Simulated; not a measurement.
# What PBE and B2PLYP cost for CsK

CsK has 2 atoms, and is taken here as neutral and with spin multiplicity 3, which need not be its ground state. A geometry optimisation at the B2PLYP/def2-TZVPP level (69 basis functions) needed 2.5 min, on 1 thread of an Intel Xeon at 2.5 GHz (Skylake/Cascade Lake). Every run below took under five minutes.

No bond of normal length joins K and Cs, which come within 5.62 Å. Geometry optimisations, computed with an electronic-structure code. Settings: def2-TZVPP (69 functions); unrestricted; core potential. Each run used 1 thread of an Intel Xeon at 2.5 GHz (Skylake/Cascade Lake).

| Method | Energy (hartree) | Dipole (D) | Wall time | Notes |
| --- | --- | --- | --- | --- |
| PBE-D4 | −619.84649 | 0.44 | 59 s |  |
| r²SCAN-D4 | −620.02268 | 0.53 | 2.3 min |  |
| B3LYP-D4 | −620.08627 | 0.07 | 66 s |  |
| B2PLYP | −619.83204 | – | 2.5 min | 5 frozen orbitals |

No ratio to PBE-D4 is drawn for r²SCAN-D4, B3LYP-D4 or B2PLYP, because of possibly different numbers of steps.

The B2PLYP run was launched with `dft run input.yaml --threads 1 --pin off --max-ram 2560MiB --backend cpu --events-out ev --progress --plain --runs-dir out`.

Times are wall-clock times, each measured once on a shared host, where other jobs can slow it. The times of the program are those of a development build of December 2026. Unless noted, its times include a search for a lower state from other starts. Results belong to these settings; their convergence is not shown here.
